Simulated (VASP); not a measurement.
# Li2SnSiCO7 at 2 levels of theory: results, times and hardware

The system is a periodic cell of composition Li2SnSiCO7. A run at the r²SCAN level (24 atoms, 5×4×3 k mesh) finished in 9.1 min in VASP, on one NVIDIA H100 GPU and 4 MPI ranks on an AMD EPYC 7R13 (Zen 3). Every run below took under ten minutes.

Cell: 24 atoms, space group P2_1/m, edges of 5.114, 6.568 and 8.668 Å, angles of 90°, 92.2° and 90°, 12.12 Å³ per atom. Single points with forces, stress and field gradients, run with VASP 6.6.1. Settings: a 5×4×3 k mesh; no spin polarisation. Each one ran with one NVIDIA H100 GPU and 4 MPI ranks on an AMD EPYC 7R13 (Zen 3).

| Method | Basis | Gap (eV) | Pressure (GPa) | Largest force (eV/Å) | Wall time |
| --- | --- | --- | --- | --- | --- |
| PBE | PAW (C, Li_sv, O, Si, Sn_d), 650 eV | 3.27 | −0.2 | 0.210 | 6.2 min |
| r²SCAN | PAW (C, Li_sv, O, Si, Sn_d), 720 eV | 3.89 | −4.8 | 0.498 | 9.1 min |

No ratio is drawn from the two times, since the runs differ in settings. The time of r²SCAN includes a first step with PBE, which took 3.6 min. A busy host probably lengthened the run of PBE.

Each step of the r²SCAN run was launched with `mpirun -np 4 vasp_std > vasp.out`.

Each time is the wall time of a single run on a shared host, where other jobs can slow it. Other jobs may have used the GPU too. Gaps are read on the k mesh, which can miss the band edges. Results belong to these settings; their convergence is not shown here.
